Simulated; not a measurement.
YPd2Sn at 2 levels of theory: results, times and hardware

The system is a crystal of composition YPd2Sn. A relaxation of cell and atoms at the r²SCAN level (4 atoms, 12×12×12 k mesh) finished in 60 s, on 1 thread of an Intel Xeon Platinum 8488C (Sapphire Rapids).

Starting cell: 4 atoms, space group Fm-3m, edges of 4.779 Å, angles of 60°, 19.30 Å³ per atom. Relaxations of cell and atoms, computed with an electronic-structure code. Settings: a 12×12×12 k mesh; no spin polarisation.

Method  Basis        Relaxed volume (Å³/atom)  Gap (eV)  Wall time  Hardware
PBE     PAW, 420 eV  19.65                     none      60 s       1 thread, Arm Neoverse V2
r²SCAN  PAW, 500 eV  19.24                     none      60 s       1 thread, Intel Xeon Platinum 8488C (Sapphire Rapids)

No cost ratio is given, since the runs differ in hardware and settings.

The r²SCAN run was launched with:
    dft run input.yaml --threads 1 --pin off --max-ram 2560MiB --backend cpu --events-out ev --progress --plain --runs-dir out

Times are wall-clock times, each measured once on a host shared with other jobs, which makes it rough. The times of the program are those of a development build of December 2026. The results hold for the settings shown, and need not be converged.
